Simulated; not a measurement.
# Ru4Pt2: results and run times by method

Ru4Pt2 has 6 atoms, and is taken here with a charge of +1 and with spin multiplicity 2. A run at the RPA@PBE/def2-TZVP level (240 basis functions) took 49 s, on 4 threads of an Arm Neoverse V1, building on an earlier run. Every run below took under five minutes.

Neighbour distances: Ru–Pt 2.47 to 3.47 Å, Ru–Ru 2.28 to 3.30 Å. Single points, computed with an electronic-structure code. Settings: def2-TZVP (240 functions); unrestricted; no search from other starts; core potential; started from an earlier run. Each run used 4 threads of an Arm Neoverse V1.

| Method | Energy (hartree) | Correlation energy (hartree) | Wall time | Notes |
| --- | --- | --- | --- | --- |
| PBE-D4 | −618.43135 | – | 26 s | also forces |
| revPBE-D4 | −618.65702 | – | 24 s |  |
| r²SCAN-D4 | −618.43306 | – | 66 s |  |
| CAM-B3LYP-D4 | −617.71223 | – | 2.0 min |  |
| LC-ωPBE | −618.01370 | – | 84 s |  |
| PBE0-D4 | −618.02331 | – | 2.4 min |  |
| MP2 | −615.75142 | −2.71847 | 82 s | no frozen orbitals |
| RPA@PBE | −616.59207 | −4.15326 | 49 s | no frozen orbitals |

No ratio to PBE-D4 is drawn for the higher levels, since the runs differ in settings. ⟨S²⟩ of the unrestricted determinant reaches 7.54, against 0.75 for a pure spin state.

The RPA@PBE run was launched with `dft run in.yaml --threads 4 --pin off --events-out ev --progress --plain --max-ram 4787MiB`.

Times are wall-clock times, each measured once on a shared host, where other jobs can slow it. The program was a development build of December 2026, and later builds may differ in speed. The results hold for the settings shown, and need not be converged.
